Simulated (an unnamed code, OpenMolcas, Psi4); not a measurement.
# BNH3Cl at 14 levels of theory: results, times and hardware

BNH3Cl (SMILES NBCl) has 6 atoms, and is taken here as neutral and with spin multiplicity 3, which need not be its ground state. A run at the CCSD(T)/aug-cc-pVDZ level (100 basis functions) needed 2.1 min in the unnamed code, on 1 thread of an Arm Neoverse V1.

Neighbour distances: B–Cl 1.77 Å, B–N 1.38 Å, N–H 1.01 Å, B–H 1.19 Å. Single points, run with the unnamed code. Settings: aug-cc-pVDZ (100 functions); unrestricted. Each one ran with 1 thread of an Arm Neoverse V1.

| Method | Energy (hartree) | Correlation energy (hartree) | Wall time | Notes |
| --- | --- | --- | --- | --- |
| PBE | −541.18969 | – | 32 s |  |
| revPBE | −541.38174 | – | 37 s |  |
| r²SCAN | −541.40945 | – | 40 s |  |
| HF | −540.27459 | – | 23 s |  |
| B3LYP | −541.50337 | – | 47 s |  |
| PBE0 | −541.23256 | – | 27 s |  |
| ωB97M-V | −541.40775 | – | 2.3 min |  |
| B2PLYP | −541.24514 | – | 34 s | 7 frozen orbitals |
| MP2 | −540.65149 | −0.37690 | 29 s | 7 frozen orbitals |
| RPA@PBE | −540.91207 | −0.69757 | 44 s | 7 frozen orbitals |
| CCSD(T) | −540.70684 | −0.43225 | 2.1 min | 7 frozen orbitals |

No ratio to PBE is drawn for the higher levels, because of different settings or searches for a lower state. MP2 gives 87 % of the correlation energy of CCSD(T).

The geometry is the same as above. Single points, computed with Psi4 1.11. Settings: aug-cc-pVDZ (100 functions); unrestricted.

| Method | Energy (hartree) | Correlation energy (hartree) | Dipole (D) | Notes |
| --- | --- | --- | --- | --- |
| PBE | −541.18969 | – | 3.79 | also forces |
| M06-L | −541.46819 | – | 4.66 | also forces |
| HF | −540.22089 | – | 2.78 | also forces |
| PBE0 | −541.23256 | – | 4.89 | also forces |
| B2PLYP | −541.22122 | – | – | 7 frozen orbitals; density fitting for correlation |
| MP2 | −540.62134 | −0.40045 | – | 7 frozen orbitals |
| MP3 | −540.65340 | −0.43251 | – | 7 frozen orbitals |
| CCSD | −540.66373 | −0.44284 | – | 7 frozen orbitals |

MP2 gives 90 % of the correlation energy of CCSD. The T1 diagnostic reaches 0.075, so coupled cluster is less dependable here than usual.

The geometry is the same as above. Single points, run with OpenMolcas 26.06. Settings: aug-cc-pVDZ (100 functions); unrestricted. Hardware for each run: 1 thread of an Arm Neoverse V1.

| Method | Energy (hartree) | Dipole (D) |
| --- | --- | --- |
| PBE | −541.18969 | 3.79 |
| r²SCAN | −541.40944 | 4.76 |
| HF | −540.27459 | 6.85 |
| B3LYP | −541.50337 | 4.56 |

The CCSD(T) run was launched with `dft run input.yaml --threads 1 --pin off --max-ram 3480MiB --events-out events.jsonl --progress --plain --runs-dir runs`.

Each time is the wall time of a single run on a shared host, where other jobs can slow it. The unnamed code was a development build of December 2026, and later builds may differ in speed. Unless noted, its times include a search for a lower state from other starts. The results hold for the settings shown, and need not be converged.
